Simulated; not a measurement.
# What HF and r²SCAN cost for CH7GaSZn

CH7GaSZn has 11 atoms, and is taken here as neutral and with spin multiplicity 1. A run at the r²SCAN-D4/def2-SVP level (130 basis functions) took 3.9 s, on 2 threads of an Arm Neoverse V1.

Neighbour distances include: Zn–Ga 2.90 Å, Ga–S 2.41 Å, Zn–C 2.07 Å, C–S 1.85 Å. Single points, computed with an electronic-structure code. Each run used 2 threads of an Arm Neoverse V1.

| Method | Basis | Energy (hartree) | Wall time | Notes |
| --- | --- | --- | --- | --- |
| r²SCAN-D4 | def2-SVP (130 functions) | −4143.99130 | 3.9 s | no search from other starts |
| HF | STO-3G (57 functions) | −4092.67740 | 1.2 s |  |

No cost ratio is given, since the runs differ in settings.

The r²SCAN-D4/def2-SVP run was launched with `dft run input.yaml --threads 2 --pin off --max-ram 4350MiB --events-out events.jsonl --progress --plain --runs-dir runs`.

Each time is the wall time of a single run on a host shared with other jobs, which makes it rough. The times of the program are those of a development build of December 2026. Unless noted, its times include a search for a lower state from other starts. The results hold for the settings shown, and need not be converged.
